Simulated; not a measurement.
Timings for ZnInSi2H5: HF and r²SCAN

ZnInSi2H5 has 9 atoms, and is taken here as neutral and with spin multiplicity 1. A run at the r²SCAN-D4/def2-SVP level (118 basis functions) needed 2.2 s, on 2 threads of an Intel Xeon 6975P-C (Granite Rapids).

Neighbour distances include: In–Si 2.87 Å, Zn–Si 2.34 Å, Si–Si 2.35 Å, Zn–H 1.46 Å. No bond of normal length joins ZnInSi2H3, H and H, which come within 2.06 Å. Single points, run with an electronic-structure code. Each run used 2 threads of an Intel Xeon 6975P-C (Granite Rapids).

Method     Basis                     Energy (hartree)  HOMO–LUMO gap (eV)  Wall time  Notes
r²SCAN-D4  def2-SVP (118 functions)  −2550.92037       1.31                2.2 s      no search from other starts; core potential
HF         STO-3G (68 functions)     −8013.90028       –                   8.1 s

No cost ratio is given, since the runs differ in settings.

The r²SCAN-D4/def2-SVP run was launched with:
    dft run input.yaml --threads 2 --pin off --max-ram 4350MiB --events-out events.jsonl --progress --plain --runs-dir runs

Each time is the wall time of a single run on a shared host, where other jobs can slow it. The times of the program are those of a development build of December 2026. Unless noted, its times include a search for a lower state from other starts. Results belong to these settings; their convergence is not shown here.
